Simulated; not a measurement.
# HfS3 at 2 levels of theory: results, times and hardware

The system is a periodic cell of composition HfS3. A relaxation of cell and atoms at the r²SCAN+rVV10 level (8 atoms, 6×4×6 k mesh) needed 3.6 min, on 4 threads of an Arm Neoverse V2. Every run below took under five minutes.

Starting cell: 8 atoms, space group P-1, edges of 4.810, 6.400 and 5.295 Å, angles of 68.6°, 77.5° and 89.9°, 18.45 Å³ per atom. Relaxation of cell and atoms, computed with an electronic-structure code. Further output: fields on a grid. Settings: plane waves to 500 eV with PAW; a 6×4×6 k mesh; no spin polarisation. r²SCAN+rVV10 took 3.6 min on 4 threads of an Arm Neoverse V2. Result: relaxed volume 19.24 Å³/atom, no gap.

Starting cell: 8 atoms, space group P-1, edges of 5.656, 5.730 and 5.747 Å, angles of 69.7°, 79.7° and 75°, 20.99 Å³ per atom. Relaxation of cell and atoms, computed with an electronic-structure code. Settings: plane waves to 420 eV with PAW; a 4×4×4 k mesh; no spin polarisation. PBEsol took 2.6 min on 4 threads of an Arm Neoverse V2. Result: relaxed volume 18.45 Å³/atom, no gap.

The r²SCAN+rVV10 run was launched with `dft run input.yaml --threads 4 --pin off --max-ram 4608MiB --backend cpu --events-out ev --progress --plain --runs-dir out`.

Each time is the wall time of a single run on a host shared with other jobs, which makes it rough. The program was a development build of December 2026, and later builds may differ in speed. The results hold for the settings shown, and need not be converged.
